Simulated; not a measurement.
# InGeSiH2 at 3 levels of theory: results, times and hardware

InGeSiH2 (SMILES [SiH2]1[Ge][In]1) has 5 atoms, and is taken here as neutral and with spin multiplicity 2. A run at the CCSD(T)/def2-SVP level (86 basis functions) took 39 s, on 1 thread of an Arm Neoverse V1.

Neighbour distances: In–Ge 2.69 Å, In–Si 2.92 Å, Ge–Si 2.29 Å, Si–H 1.50 to 1.51 Å. Single points, computed with an electronic-structure code. Settings: unrestricted; core potential. Each run used 1 thread of an Arm Neoverse V1.
- PBE0 (def2-TZVPD, 171 functions; also forces): 26 s; energy −2557.44233 hartree, dipole 2.19 D
- MP2 (def2-TZVPP, 168 functions; 18 frozen orbitals): 50 s; energy −2555.27692 hartree, correlation energy −0.61751 hartree
- CCSD(T) (def2-SVP, 86 functions; 18 frozen orbitals): 39 s; energy −2554.71132 hartree, correlation energy −0.42304 hartree

No ratio to PBE0/def2-TZVPD is drawn for MP2/def2-TZVPP or CCSD(T)/def2-SVP, since the runs differ in settings. ⟨S²⟩ of the unrestricted determinant reaches 1.11, against 0.75 for a pure spin state.

The CCSD(T)/def2-SVP run was launched with `dft run input.yaml --threads 1 --pin off --max-ram 2610MiB --events-out events.jsonl --progress --plain --runs-dir runs`.

Each time is the wall time of a single run on a shared host, where other jobs can slow it. The times of the program are those of a development build of December 2026. Unless noted, its times include a search for a lower state from other starts. Results belong to these settings; their convergence is not shown here.
